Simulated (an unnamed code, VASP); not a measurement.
# MgTl2Se2: results and run times by method

The system is a crystal of composition MgTl2Se2. A relaxation of cell and atoms at the r²SCAN+rVV10 level (10 atoms, 4×4×4 k mesh) took 63 s in the unnamed code, on 4 threads of an Arm Neoverse V1.

Starting cell: 10 atoms, space group I4/mcm, edges of 7.524 Å, angles of 99.7°, 99.7° and 131.5°, 29.09 Å³ per atom. Relaxation of cell and atoms, run with the unnamed code. Settings: plane waves to 500 eV with PAW; a 4×4×4 k mesh; no spin polarisation. r²SCAN+rVV10 took 63 s on 4 threads of an Arm Neoverse V1. Result: relaxed volume 29.83 Å³/atom, no gap.

The cell is the same as at the start above. Single point with forces and stress, run with VASP 6.6.1. Settings: plane waves to 600 eV with PAW (Mg, Se, Tl_d); a 4×4×4 k mesh; no spin polarisation; PBEsol. Result: no gap, pressure 0.0 GPa.

The r²SCAN+rVV10 run was launched with `dft run input.yaml --threads 4 --pin off --max-ram 4608MiB --backend cpu --events-out ev --progress --plain --runs-dir out`.

Each time is the wall time of a single run on a shared host, where other jobs can slow it. The times of the unnamed code are those of a development build of December 2026. Results belong to these settings; their convergence is not shown here.
